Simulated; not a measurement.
Si4H8F at 2 levels of theory: results, times and hardware

Si4H8F (SMILES F[SiH]([SiH3])[SiH+][SiH3]) has 13 atoms, and is taken here with a charge of +1 and with spin multiplicity 1. A run at the r²SCAN-D4/def2-SVP level (126 basis functions) finished in 3.3 s, on 2 threads of an Arm Neoverse V2. Every run below took under ten seconds.

Neighbour distances: Si–Si 2.37 to 2.38 Å, Si–F 1.63 Å, Si–H 1.46 to 1.48 Å. Single points, computed with an electronic-structure code. Hardware for each run: 2 threads of an Arm Neoverse V2.

Method     Basis                     Energy (hartree)  HOMO–LUMO gap (eV)  Wall time  Notes
r²SCAN-D4  def2-SVP (126 functions)  −1261.73682       2.18                3.3 s      no search from other starts
HF         STO-3G (49 functions)     −1244.95708       –                   0.26 s

No ratio is drawn from the two times, since the runs differ in settings.

The r²SCAN-D4/def2-SVP run was launched with:
    dft run input.yaml --threads 2 --pin off --max-ram 4350MiB --events-out events.jsonl --progress --plain --runs-dir runs

Times are wall-clock times, each measured once on a shared host, where other jobs can slow it. The times of the program are those of a development build of December 2026. Unless noted, its times include a search for a lower state from other starts. Results belong to these settings; their convergence is not shown here.
